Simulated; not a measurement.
# Timings for SnH4OBrCl: LDA and PBE0

SnH4OBrCl has 8 atoms, and is taken here as neutral and with spin multiplicity 1. A geometry optimisation at the PBE0-D4/def2-SVP level (110 basis functions) finished in 21 s, on 4 threads of an Arm Neoverse V1.

Neighbour distances at the start include: Sn–Br 2.57 Å, Sn–O 1.97 Å, Sn–H 1.69 to 1.71 Å, Cl–H 1.33 Å. No bond of normal length joins SnH3OBr and HCl, which come within 2.75 Å. Geometry optimisation, run with an electronic-structure code. Settings: def2-SVP (110 functions); core potential. PBE0-D4 took 21 s on 4 threads of an Arm Neoverse V1. Result: energy −3325.28512 hartree, dipole 2.92 D.

Neighbour distances at the start include: Sn–Br 2.57 Å, Sn–O 1.96 Å, Sn–H 1.71 to 1.72 Å, Cl–H 1.34 Å. No bond of normal length joins SnH3OBr and HCl, which come within 2.25 Å. Geometry optimisation, run with an electronic-structure code. Settings: def2-SVP (110 functions); core potential. LDA took 4.9 s on 2 threads of an AMD EPYC 9R45 (Zen 5). Result: energy −3319.84744 hartree, dipole 2.08 D.

The PBE0-D4 run was launched with `dft run input.yaml --threads 4 --pin off --max-ram 5120MiB --backend cpu --events-out ev --progress --plain --runs-dir out`.

Times are wall-clock times, each measured once on a host shared with other jobs, which makes it rough. The times of the program are those of a development build of December 2026. Unless noted, its times include a search for a lower state from other starts. Results belong to these settings; their convergence is not shown here.
